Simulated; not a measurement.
# What PBEsol and HSE06 cost for Ba8BeHf8O24

The system is a supercell of composition Ba8BeHf8O24. A run at the HSE06 level (41 atoms, 1×1×1 shifted k mesh) needed 3.7 min, on 7 threads of an Arm Neoverse V2. Every run below took under five minutes.

Cell: 41 atoms, edges of 8.315 Å, angles of 90°, 14.02 Å³ per atom. Single point with forces, populations and analysis of states, computed with an electronic-structure code. Settings: plane waves to 420 eV with PAW; a 1×1×1 shifted k mesh; no spin polarisation; symmetry off. HSE06 took 3.7 min on 7 threads of an Arm Neoverse V2. Result: gap 0.63 eV, largest force 0.163 eV/Å.

At one k point in this cell, the results of HSE06 may be off.

Starting cell: 41 atoms, edges of 8.315 Å, angles of 90°, 14.02 Å³ per atom. Its atoms' positions may differ from those above. Relaxation of the atoms, run with an electronic-structure code. Further output: populations. Settings: plane waves to 420 eV with PAW; a 1×1×1 shifted k mesh; no spin polarisation; symmetry off. PBEsol took 48 s on 7 threads of an Arm Neoverse V2. Result: gap 0.26 eV.

The HSE06 run was launched with `dft run in.yaml --threads 7 --pin off --max-ram 13300MiB --runs-dir r --events-out ev --progress --plain`.

Times are wall-clock times, each measured once on a host shared with other jobs, which makes it rough. The program was a development build of December 2026, and later builds may differ in speed. Gaps lie between the cell's highest filled and lowest empty level on the k mesh. The 1×1×1 mesh is coarse, and a denser one would cost more. The results hold for the settings shown, and need not be converged.
